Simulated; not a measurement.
AgSi31: results and run times by method

The system is a supercell of composition AgSi31. A run at the HSE06 level (32 atoms, 1×1×1 shifted k mesh) took 42 s, on one NVIDIA H100 GPU and 2 threads of an AMD EPYC 7R13 (Zen 3), building on an earlier run. Every run below took under ten minutes.

Cell: 32 atoms, edges of 9.474 Å, angles of 109.5°, 20.46 Å³ per atom. Single points with forces, computed with an electronic-structure code. Settings: a 1×1×1 shifted k mesh; spin-polarised; total moment held. Hardware for each run: one NVIDIA H100 GPU and 2 threads of an AMD EPYC 7R13 (Zen 3).

Method  Basis                         Gap (eV)  Largest force (eV/Å)  Net moment (μB)  Wall time  Notes
PBE     PAW (an earlier set), 550 eV  0.20      0.153                 1.00             20 s
r²SCAN  PAW (an earlier set), 500 eV  0.41      0.066                 1.00             19 s
HSE06   PAW (an earlier set), 420 eV  –         0.174                 –                42 s       started from an earlier run; also populations, field gradients and analysis of states

No ratio to PBE is drawn for r²SCAN or HSE06, since the runs differ in settings. At one k point in this cell, the results of HSE06 may be off.

Another structure of this composition, at the start: 32 atoms, edges of 9.429 Å, angles of 109.5°, 20.16 Å³ per atom. Relaxation of the atoms, computed with an electronic-structure code. Further output: populations and fields on a grid. Settings: plane waves to 500 eV with PAW; a 2×2×2 shifted k mesh; spin-polarised. r²SCAN took 8.9 min on 8 threads of an AMD EPYC (Zen 3). Result: gap 0.14 eV, net moment 0.50 μB.

The r²SCAN (relaxation) run was launched with:
    dft run input.yaml --threads 8 --pin off --max-ram 20480MiB --backend cpu --events-out ev --progress --plain --runs-dir out

Each time is the wall time of a single run on a shared host, where other jobs can slow it. Other jobs may have used the GPU too. The times of the program are those of a development build of December 2026. With spin, its times can include a search for a lower state. Gaps lie between the cell's highest filled and lowest empty level on the k mesh. The 1×1×1 mesh is coarse, and a denser one would cost more. Some runs may not have reached the lowest state. The results hold for the settings shown, and need not be converged.
